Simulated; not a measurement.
How long does PBE0 take for TaH3O3F2?

TaH3O3F2 has 9 atoms, and is taken here as neutral and with spin multiplicity 3, which need not be its ground state. A run at the PBE0/def2-SVPD level (174 basis functions) took 38 s, on 2 threads of an Arm Neoverse V1.

Neighbour distances: Ta–F 1.88 to 1.92 Å, Ta–O 1.87 to 1.90 Å, O–H 0.96 Å. Single point, run with an electronic-structure code. Settings: def2-SVPD (174 functions); unrestricted; core potential. PBE0 took 38 s on 2 threads of an Arm Neoverse V1. Result: energy −483.52245 hartree.

Another geometry was used too. Neighbour distances: Ta–F 1.87 to 1.91 Å, Ta–O 1.89 to 1.91 Å, O–H 0.96 Å. Single point with forces, computed with an electronic-structure code. Settings: def2-mTZVP (155 functions); unrestricted; core potential. revPBE-D3(BJ) took 18 s on 4 threads of an Arm Neoverse V2. Result: energy −484.36172 hartree, dipole 2.32 D.

The PBE0/def2-SVPD run was launched with:
    dft run input.yaml --threads 2 --pin off --max-ram 5220MiB --events-out events.jsonl --progress --plain --runs-dir runs

Each time is the wall time of a single run on a shared host, where other jobs can slow it. The program was a development build of December 2026, and later builds may differ in speed. Unless noted, its times include a search for a lower state from other starts. The results hold for the settings shown, and need not be converged.
